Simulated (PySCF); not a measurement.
# DyN4H8: results and run times by method

DyN4H8 has 13 atoms, and is taken here as neutral and with spin multiplicity 1. A run at the B3LYP level (126 basis functions) needed 9.9 s in PySCF, on 2 threads of an Arm Neoverse V2, building on an earlier run. Every run below took under a minute.

Neighbour distances: Dy–N 2.10 Å, N–H 1.02 Å. Single points with forces, run with PySCF 2.14.0. Settings: Dy lcecp-2-SVP with ECP54, N def2-SVP, H def2-SVP (126 functions); density fitting; 8 f electrons in the core, outside the multiplicity; started from an earlier run. Each one ran with 2 threads of an Arm Neoverse V2.
- BP86: 11 s; energy −267.90632 hartree, HOMO–LUMO gap 4.63 eV
- B3LYP: 9.9 s; energy −267.84631 hartree, HOMO–LUMO gap 6.05 eV

No cost ratio is given, because of a start from an earlier run.

The B3LYP run was launched with `OMP_NUM_THREADS=2 python run.py`.

Times are wall-clock times, each measured once on a shared host, where other jobs can slow it. Results belong to these settings; their convergence is not shown here.
